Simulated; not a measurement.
# GaSi2PH6 at 3 levels of theory: results, times and hardware

GaSi2PH6 has 10 atoms, and is taken here as neutral and with spin multiplicity 1. A run at the CCSD(T)/def2-SVP level (116 basis functions) took 12 s, on 2 threads of an Arm Neoverse V2. Every run below took under a minute.

Neighbour distances include: Ga–P 2.49 Å, Ga–Si 2.32 to 2.68 Å, Si–P 2.21 to 2.29 Å, Ga–H 1.55 Å. Single points, run with an electronic-structure code. Hardware for each run: 2 threads of an Arm Neoverse V2.
- PBE0 (def2-TZVPD, 237 functions; also forces): 15 s; energy −2848.19827 hartree, HOMO–LUMO gap 5.17 eV, dipole 1.29 D
- MP2 (def2-TZVPP, 258 functions; 24 frozen orbitals): 9.9 s; energy −2845.99653 hartree, correlation energy −0.64293 hartree
- CCSD(T) (def2-SVP, 116 functions; 24 frozen orbitals): 12 s; energy −2845.38710 hartree, correlation energy −0.60768 hartree

No ratio to PBE0/def2-TZVPD is drawn for MP2/def2-TZVPP or CCSD(T)/def2-SVP, since the runs differ in settings.

The CCSD(T)/def2-SVP run was launched with `dft run input.yaml --threads 2 --pin off --max-ram 4350MiB --events-out events.jsonl --progress --plain --runs-dir runs`.

Times are wall-clock times, each measured once on a shared host, where other jobs can slow it. The program was a development build of December 2026, and later builds may differ in speed. Unless noted, its times include a search for a lower state from other starts. Results belong to these settings; their convergence is not shown here.
